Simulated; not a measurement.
# NSO2 at 3 levels of theory: results, times and hardware

NSO2 (SMILES O=[N+]([O-])[S-]) has 4 atoms, and is taken here with a charge of −1 and with spin multiplicity 1. A run at the CCSD(T)/def2-SVPD level (93 basis functions) finished in 3.9 s, on 1 thread of an Arm Neoverse V2.

Neighbour distances: N–S 1.79 Å, N–O 1.26 Å. Single points, computed with an electronic-structure code. Each run used 1 thread of an Arm Neoverse V2.

| Method | Basis | Energy (hartree) | Correlation energy (hartree) | Wall time | Notes |
| --- | --- | --- | --- | --- | --- |
| MP2 | def2-TZVPPD (168 functions) | −602.58735 | −0.87591 | 3.3 s | 8 frozen orbitals |
| CCSD(T) | def2-SVPD (93 functions) | −602.10274 | −0.76363 | 3.9 s | 8 frozen orbitals |

No cost ratio is given, since the runs differ in settings.

Another geometry was used too. Neighbour distances: N–S 1.66 Å, N–O 1.23 Å. Single point, computed with an electronic-structure code. Settings: def2-SVPD (93 functions); no search from other starts. r²SCAN-D4 took 1.5 s on 1 thread of an Arm Neoverse V2. Result: energy −602.97717 hartree.

The CCSD(T)/def2-SVPD run was launched with `dft run input.yaml --threads 1 --pin off --max-ram 2610MiB --events-out events.jsonl --progress --plain --runs-dir runs`.

Each time is the wall time of a single run on a host shared with other jobs, which makes it rough. The times of the program are those of a development build of December 2026. Unless noted, its times include a search for a lower state from other starts. The results hold for the settings shown, and need not be converged.
